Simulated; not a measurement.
# Timings for C2H3BS: PBE, CCSD(T) and more

C2H3BS has 7 atoms, and is taken here as neutral and with spin multiplicity 1. A run at the CCSD(T)/def2-TZVPP level (177 basis functions) needed 36 s, on 2 threads of an Arm Neoverse V2.

Neighbour distances include: B–S 1.79 Å, C–C 1.28 Å, B–C 1.56 to 1.91 Å, S–H 1.34 Å. Single points, run with an electronic-structure code. Settings: def2-TZVPP (177 functions). Each one ran with 2 threads of an Arm Neoverse V2.

| Method | Energy (hartree) | Correlation energy (hartree) | HOMO–LUMO gap (eV) | Wall time | Notes |
| --- | --- | --- | --- | --- | --- |
| PBE-D4 | −500.69475 | – | – | 2.0 s |  |
| r²SCAN-D4 | −500.91501 | – | – | 4.2 s |  |
| B3LYP-D4 | −501.04036 | – | – | 2.8 s |  |
| PBE0-D4 | −500.73726 | – | 6.67 | 2.8 s |  |
| ωB97M-V | −500.94373 | – | – | 8.5 s |  |
| CCSD(T) | −500.29096 | −0.63516 | – | 36 s | 8 frozen orbitals |

On like hardware and at like settings, r²SCAN-D4 took about 2.2 times as long as PBE-D4, ωB97M-V about 4.4 times and CCSD(T) about 18 times.

The CCSD(T) run was launched with `dft run in.yaml --threads 2 --pin off --events-out ev --progress --plain --max-ram 4352MiB`.

Each time is the wall time of a single run on a host shared with other jobs, which makes it rough. The program was a development build of December 2026, and later builds may differ in speed. Unless noted, its times include a search for a lower state from other starts. The results hold for the settings shown, and need not be converged.
